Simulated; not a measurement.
# C2F4I at 5 levels of theory: results, times and hardware

C2F4I (SMILES F[C](F)C(F)(F)I) has 7 atoms, and is taken here as neutral and with spin multiplicity 2. A geometry optimisation at the B3LYP-D4/def2-TZVPP level (236 basis functions) took 2.0 min, on 4 threads of an Arm Neoverse N1.

Neighbour distances at the start: C–I 2.29 Å, C–F 1.32 to 1.34 Å, C–C 1.49 Å. Geometry optimisations, computed with an electronic-structure code. Settings: unrestricted; core potential.

| Method | Basis | Energy (hartree) | Dipole (D) | Wall time | Hardware |
| --- | --- | --- | --- | --- | --- |
| PBE-D4 | def2-SVP (110 functions) | −772.38240 | 1.02 | 11 s | 4 threads, Arm Neoverse N1 |
| r²SCAN-D4 | def2-TZVPP (236 functions) | −773.34895 | 0.50 | 2.4 min | 4 threads, Arm Neoverse N1 |
| HF | def2-SVP (110 functions) | −769.68455 | 0.27 | 29 s | 4 threads, Arm Neoverse N1 |
| B3LYP-D4 | def2-TZVPP (236 functions) | −773.52742 | 0.36 | 2.0 min | 4 threads, Arm Neoverse N1 |
| PBE0-D4 | def2-TZVPP (236 functions) | −772.98174 | 0.34 | 44 s | 4 threads, Intel Xeon Platinum 8488C (Sapphire Rapids) |

No ratio to PBE-D4/def2-SVP is drawn for r²SCAN-D4/def2-TZVPP, B3LYP-D4/def2-TZVPP or PBE0-D4/def2-TZVPP, since the runs differ in hardware or settings.

The B3LYP-D4/def2-TZVPP run was launched with `dft run input.yaml --threads 4 --pin off --max-ram 10240MiB --backend cpu --events-out ev --progress --plain --runs-dir out`.

Each time is the wall time of a single run on a host shared with other jobs, which makes it rough. The times of the program are those of a development build of December 2026. Unless noted, its times include a search for a lower state from other starts. The results hold for the settings shown, and need not be converged.
